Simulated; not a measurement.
# CdO2: results and run times by method

The system is a crystal of composition CdO2. A relaxation of cell and atoms at the r²SCAN+rVV10 level (3 atoms, 12×12×4 k mesh) needed 49 s, on 2 threads of an AMD EPYC 7R13 (Zen 3). Every run below took under a minute.

Starting cell: 3 atoms, space group P-6m2, edges of 2.821, 2.821 and 6.287 Å, angles of 90°, 90° and 120°, 14.45 Å³ per atom. Relaxation of cell and atoms, computed with an electronic-structure code. Settings: plane waves to 500 eV with PAW; a 12×12×4 k mesh; no spin polarisation. r²SCAN+rVV10 took 49 s on 2 threads of an AMD EPYC 7R13 (Zen 3). Result: relaxed volume 13.67 Å³/atom, no gap.

Starting cell: 3 atoms, space group P-6m2, edges of 3.470, 3.470 and 3.941 Å, angles of 90°, 90° and 120°, 13.70 Å³ per atom. Relaxation of cell and atoms, run with an electronic-structure code. Settings: plane waves to 420 eV with PAW; a 12×12×10 k mesh; no spin polarisation. PBE took 15 s on 1 thread of an AMD EPYC 9R45 (Zen 5). Result: relaxed volume 13.69 Å³/atom, no gap.

The r²SCAN+rVV10 run was launched with `dft run input.yaml --threads 2 --pin off --max-ram 20275MiB --backend cpu --events-out ev --progress --plain --runs-dir out`.

Each time is the wall time of a single run on a shared host, where other jobs can slow it. The program was a development build of December 2026, and later builds may differ in speed. The results hold for the settings shown, and need not be converged.
